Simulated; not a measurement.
C2H3CoNO3P at 8 levels of theory: results, times and hardware

C2H3CoNO3P has 11 atoms, and is taken here as neutral and with spin multiplicity 1. A run at the RPA@PBE/def2-TZVP level (286 basis functions) took 14 s, on 4 threads of an Arm Neoverse V1, building on an earlier run. Every run below took under five minutes.

Neighbour distances include: Co–P 2.18 Å, Co–N 1.64 Å, Co–C 1.77 Å, N–O 1.16 Å. Single points, computed with an electronic-structure code. Settings: no search from other starts. Hardware for each run: 4 threads of an Arm Neoverse V1.

Method      Basis                      Energy (hartree)  Correlation energy (hartree)  HOMO–LUMO gap (eV)  Dipole (D)  Wall time  Notes
PBE-D4      def2-TZVP (286 functions)  −2082.07722       –                             2.88                –           4.1 s      started from an earlier run
r²SCAN-D4   def2-TZVP (286 functions)  −2082.59404       –                             3.13                3.35        9.5 s      started from an earlier run; also forces
HF          6-31G (100 functions)      −2077.89784       –                             10.24               –           1.8 s
PBE0-D4     def2-TZVP (286 functions)  −2081.99418       –                             4.98                –           9.0 s      started from an earlier run
r²SCAN0-D4  def2-TZVP (286 functions)  −2082.38908       –                             5.17                –           13 s       started from an earlier run
ωB97X-V     def2-TZVP (286 functions)  −2082.40616       –                             9.35                –           19 s       started from an earlier run
MP2         def2-TZVP (286 functions)  −2080.76104       −2.23289                      –                   –           63 s       16 frozen orbitals; started from an earlier run
RPA@PBE     def2-TZVP (286 functions)  −2081.50964       −3.17761                      –                   –           14 s       16 frozen orbitals; started from an earlier run

No ratio to PBE-D4/def2-TZVP is drawn for the higher levels, because of different settings or a start from an earlier run.

The RPA@PBE/def2-TZVP run was launched with:
    dft run in.yaml --threads 4 --pin off --events-out ev --progress --plain --max-ram 4787MiB

Each time is the wall time of a single run on a shared host, where other jobs can slow it. The times of the program are those of a development build of December 2026. The results hold for the settings shown, and need not be converged.
